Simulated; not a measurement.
# The cost of calculations on CH7NO2Si

CH7NO2Si (SMILES NCO[SiH2]O) has 12 atoms, and is taken here as neutral and with spin multiplicity 1. A run at the r²SCAN-D4/def2-SVP level (109 basis functions) took 2.1 s, on 2 threads of an Arm Neoverse V1. Every run below took under ten seconds.

Neighbour distances include: Si–O 1.62 to 1.63 Å, C–O 1.41 Å, C–N 1.43 Å, Si–H 1.46 Å. Single points, run with an electronic-structure code. Hardware for each run: 2 threads of an Arm Neoverse V1.

| Method | Basis | Energy (hartree) | Wall time | Notes |
| --- | --- | --- | --- | --- |
| r²SCAN-D4 | def2-SVP (109 functions) | −536.63717 | 2.1 s | no search from other starts |
| HF | STO-3G (36 functions) | −528.51963 | 0.16 s |  |

No cost ratio is given, since the runs differ in settings.

The r²SCAN-D4/def2-SVP run was launched with `dft run input.yaml --threads 2 --pin off --max-ram 4350MiB --events-out events.jsonl --progress --plain --runs-dir runs`.

Each time is the wall time of a single run on a host shared with other jobs, which makes it rough. The times of the program are those of a development build of December 2026. Unless noted, its times include a search for a lower state from other starts. The results hold for the settings shown, and need not be converged.
